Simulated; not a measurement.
# How long does B3LYP take for AlSiNH6O?

AlSiNH6O has 10 atoms, and is taken here as neutral and with spin multiplicity 1. A geometry optimisation at the B3LYP/def2-SVP level (94 basis functions) finished in 82 s, on 2 threads of an Intel Xeon Platinum 8259CL (Cascade Lake). Every run below took under five minutes.

Neighbour distances at the start include: Si–O 1.68 Å, Al–N 1.81 Å, Si–H 1.49 Å, O–H 0.98 Å. No bond of normal length joins AlNH2 and SiH4O, which come within 2.76 Å. Geometry optimisation, computed with an electronic-structure code. Settings: def2-SVP (94 functions). B3LYP took 82 s on 2 threads of an Intel Xeon Platinum 8259CL (Cascade Lake). Result: energy −665.33326 hartree, dipole 0.66 D.

Neighbour distances at the start include: Si–O 1.66 Å, Al–N 1.80 Å, Si–H 1.47 to 1.48 Å, O–H 0.97 Å. No bond of normal length joins AlNH2 and SiH4O, which come within 2.77 Å. Geometry optimisation, run with an electronic-structure code. Settings: 6-31G* (80 functions). HF took 36 s on 1 thread of an Arm Neoverse V2. Result: energy −663.66103 hartree, dipole 3.97 D.

The B3LYP/def2-SVP run was launched with `dft run input.yaml --threads 2 --pin off --max-ram 3072MiB --backend cpu --events-out ev --progress --plain --runs-dir out`.

Each time is the wall time of a single run on a shared host, where other jobs can slow it. The program was a development build of December 2026, and later builds may differ in speed. Unless noted, its times include a search for a lower state from other starts. The results hold for the settings shown, and need not be converged.
